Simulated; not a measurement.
# Timings for C5H6N2OS: HF and r²SCAN

C5H6N2OS (SMILES CC(=S)Oc1cn[nH]c1) has 15 atoms, and is taken here as neutral and with spin multiplicity 1. A run at the r²SCAN-D4/def2-SVP level (160 basis functions) needed 2.2 s, on 4 threads of an Arm Neoverse V2. Every run below took under ten seconds.

Neighbour distances include: C–S 1.63 Å, C–O 1.34 to 1.37 Å, N–N 1.33 Å, C–N 1.32 to 1.35 Å. Single points, run with an electronic-structure code. Hardware for each run: 4 threads of an Arm Neoverse V2.

| Method | Basis | Energy (hartree) | Wall time | Notes |
| --- | --- | --- | --- | --- |
| r²SCAN-D4 | def2-SVP (160 functions) | −776.37816 | 2.2 s | no search from other starts |
| HF | STO-3G (55 functions) | −764.93516 | 0.22 s |  |

No ratio is drawn from the two times, since the runs differ in settings.

The r²SCAN-D4/def2-SVP run was launched with `dft run input.yaml --threads 4 --pin off --max-ram 7830MiB --events-out events.jsonl --progress --plain --runs-dir runs`.

Times are wall-clock times, each measured once on a shared host, where other jobs can slow it. The program was a development build of December 2026, and later builds may differ in speed. Unless noted, its times include a search for a lower state from other starts. The results hold for the settings shown, and need not be converged.
